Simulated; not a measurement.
# Timings for AlBH3OF: PBE, CCSD(T) and more

AlBH3OF has 7 atoms, and is taken here as neutral and with spin multiplicity 1. A run at the CCSD(T)/def2-TZVPP level (177 basis functions) finished in 37 s, on 2 threads of an Arm Neoverse V2. Every run below took under a minute.

Neighbour distances include: Al–O 1.70 Å, Al–B 2.18 Å, B–F 1.33 Å, Al–H 1.58 Å. Single points, computed with an electronic-structure code. Settings: def2-TZVPP (177 functions). Each run used 2 threads of an Arm Neoverse V2.
- PBE-D4: 1.6 s; energy −443.95979 hartree
- r²SCAN-D4: 3.3 s; energy −444.19119 hartree
- B3LYP-D4: 2.2 s; energy −444.35538 hartree
- PBE0-D4: 2.0 s; energy −443.98823 hartree, HOMO–LUMO gap 4.92 eV
- ωB97M-V: 7.5 s; energy −444.23793 hartree
- CCSD(T) (8 frozen orbitals): 37 s; energy −443.53546 hartree, correlation energy −0.70873 hartree

At the same numerical settings on the same kind of machine, r²SCAN-D4 took about 2.0 times as long as PBE-D4, ωB97M-V about 4.6 times and CCSD(T) about 22 times.

The CCSD(T) run was launched with `dft run in.yaml --threads 2 --pin off --events-out ev --progress --plain --max-ram 4352MiB`.

Times are wall-clock times, each measured once on a host shared with other jobs, which makes it rough. The program was a development build of December 2026, and later builds may differ in speed. Unless noted, its times include a search for a lower state from other starts. The results hold for the settings shown, and need not be converged.
